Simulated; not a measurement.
What PBE and PBE0 cost for RuBr3

RuBr3 has 4 atoms, and is taken here with a charge of +1 and with spin multiplicity 3, which need not be its ground state. A run at the PBE0-D4/def2-TZVP level (184 basis functions) finished in 22 s, on 4 threads of an Arm Neoverse V1. Every run below took under a minute.

Neighbour distances: Ru–Br 2.35 Å. Single points, run with an electronic-structure code. Settings: def2-TZVP (184 functions); unrestricted; no search from other starts; core potential. Each one ran with 4 threads of an Arm Neoverse V1.

Method     Energy (hartree)  Wall time  Notes
PBE-D4     −7816.03525       14 s       started from an earlier run
r²SCAN-D4  −7817.14625       34 s       started from an earlier run
PBE0-D4    −7816.22224       22 s

No ratio to PBE-D4 is drawn for r²SCAN-D4 or PBE0-D4, because of different settings or a start from an earlier run.

The PBE0-D4 run was launched with:
    dft run in.yaml --threads 4 --pin off --events-out ev --progress --plain --max-ram 4787MiB

Each time is the wall time of a single run on a host shared with other jobs, which makes it rough. The times of the program are those of a development build of December 2026. Results belong to these settings; their convergence is not shown here.
